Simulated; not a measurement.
# Timings for GeAsH4: PBE, CCSDT(Q) and more

GeAsH4 has 6 atoms, and is taken here with a charge of +1 and with spin multiplicity 1. A run at the CCSDT(Q)/cc-pVDZ level (74 basis functions) finished in 70 s, on 1 thread of an Intel Xeon at 2.5 GHz. Every run below took under five minutes.

Neighbour distances: Ge–As 2.42 Å, As–H 1.52 Å, Ge–H 1.55 Å. Single points, run with an electronic-structure code. Settings: cc-pVDZ (74 functions). Hardware for each run: 1 thread of an Intel Xeon at 2.5 GHz.

| Method | Energy (hartree) | Correlation energy (hartree) | Wall time | Notes |
| --- | --- | --- | --- | --- |
| LDA | −4308.39924 | – | 4.7 s | unrestricted |
| PBE | −4314.23475 | – | 8.0 s | unrestricted |
| r²SCAN | −4314.86398 | – | 21 s | unrestricted; also forces |
| HF | −4311.52206 | – | 19 s | unrestricted |
| B3LYP | −4314.98367 | – | 12 s | unrestricted |
| BHLYP | −4314.84982 | – | 14 s | unrestricted |
| PBE0 | −4314.35332 | – | 17 s | unrestricted; also forces |
| B2PLYP | −4314.04347 | – | 21 s | 28 frozen orbitals; unrestricted |
| RPA@PBE | −4311.87582 | −0.39742 | 13 s | 28 frozen orbitals; unrestricted |
| CCSD(T) | −4311.76563 | −0.24530 | 16 s | 28 frozen orbitals; also forces |
| CCSDT(Q) | −4311.76763 | −0.24730 | 70 s | 28 frozen orbitals |

No ratio to PBE is drawn for the higher levels, because of different settings or searches for a lower state. ⟨S²⟩ of the unrestricted determinant reaches 0.33, against 0.00 for a pure spin state. CCSDT(Q) lies 2.00 millihartree below CCSD(T). A busy host probably lengthened the runs of LDA and PBE.

The CCSDT(Q) run was launched with `dft run in.yaml --threads 1 --pin off --events-out ev --progress --plain --max-ram 2393MiB`.

Times are wall-clock times, each measured once on a host shared with other jobs, which makes it rough. The times of the program are those of a development build of December 2026. Unless noted, its times include a search for a lower state from other starts. The results hold for the settings shown, and need not be converged.
